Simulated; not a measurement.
# How long does CCSD(T) take for C2H6SSi?

C2H6SSi has 10 atoms, and is taken here as neutral and with spin multiplicity 1. A run at the CCSD(T)/def2-TZVPP level (230 basis functions) finished in 52 s, on 4 threads of an Arm Neoverse V1. Every run below took under a minute.

Neighbour distances: Si–S 1.95 Å, Si–C 1.86 Å, C–H 1.09 Å. The geometry need not be a minimum. Single points, computed with an electronic-structure code. Hardware for each run: 4 threads of an Arm Neoverse V1.

| Method | Basis | Energy (hartree) | Correlation energy (hartree) | HOMO–LUMO gap (eV) | Wall time | Notes |
| --- | --- | --- | --- | --- | --- | --- |
| LDA | def2-TZVPP (230 functions) | −764.30759 | – | – | 0.95 s |  |
| PBE-D4 | def2-TZVPP (230 functions) | −767.17476 | – | – | 1.6 s |  |
| B97M-V | def2-TZVPP (230 functions) | −767.43360 | – | – | 7.0 s |  |
| r²SCAN-D4 | def2-TZVPP (230 functions) | −767.50150 | – | – | 3.4 s |  |
| B3LYP-D4 | def2-TZVPP (230 functions) | −767.65889 | – | – | 2.0 s |  |
| PBE0-D4 | def2-TZVPP (230 functions) | −767.24843 | – | 5.17 | 2.3 s |  |
| ωB97M-V | def2-TZVPP (230 functions) | −767.51062 | – | – | 6.5 s |  |
| PBE-QIDH | def2-TZVPP (230 functions) | −767.05894 | – | – | 4.1 s | 12 frozen orbitals |
| MP2 | def2-QZVPP (434 functions) | −766.49421 | −0.68459 | – | 14 s | 12 frozen orbitals |
| RPA@PBE | def2-TZVPP (230 functions) | −766.83515 | −1.09523 | – | 3.4 s | 12 frozen orbitals |
| CCSD(T) | def2-TZVPP (230 functions) | −766.50257 | −0.71655 | – | 52 s | 12 frozen orbitals |

On like hardware and at like settings, PBE-QIDH/def2-TZVPP took about 2.6 times as long as PBE-D4/def2-TZVPP, RPA@PBE/def2-TZVPP about 2.2 times and CCSD(T)/def2-TZVPP about 34 times. No ratio to PBE-D4/def2-TZVPP is drawn for MP2/def2-QZVPP, since the runs differ in settings.

The CCSD(T)/def2-TZVPP run was launched with `dft run in.yaml --threads 4 --pin off --events-out ev --progress --plain --max-ram 9574MiB`.

Times are wall-clock times, each measured once on a host shared with other jobs, which makes it rough. The program was a development build of December 2026, and later builds may differ in speed. Unless noted, its times include a search for a lower state from other starts. Results belong to these settings; their convergence is not shown here.
